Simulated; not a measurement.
# Timings for ZnN2H3SF: HF and r²SCAN

ZnN2H3SF has 8 atoms, and is taken here as neutral and with spin multiplicity 1. A run at the r²SCAN-D4/def2-SVP level (106 basis functions) took 2.2 s, on 2 threads of an Arm Neoverse V1. Every run below took under ten seconds.

Neighbour distances include: Zn–S 2.45 Å, Zn–F 2.05 Å, Zn–N 2.02 to 2.30 Å, N–S 1.45 to 1.81 Å. Single points, computed with an electronic-structure code. Each one ran with 2 threads of an Arm Neoverse V1.

| Method | Basis | Energy (hartree) | Wall time | Notes |
| --- | --- | --- | --- | --- |
| r²SCAN-D4 | def2-SVP (106 functions) | −2387.97942 | 2.2 s | no search from other starts |
| HF | STO-3G (45 functions) | −2357.39699 | 1.4 s |  |

No ratio is drawn from the two times, since the runs differ in settings.

The r²SCAN-D4/def2-SVP run was launched with `dft run input.yaml --threads 2 --pin off --max-ram 4350MiB --events-out events.jsonl --progress --plain --runs-dir runs`.

Each time is the wall time of a single run on a shared host, where other jobs can slow it. The program was a development build of December 2026, and later builds may differ in speed. Unless noted, its times include a search for a lower state from other starts. Results belong to these settings; their convergence is not shown here.
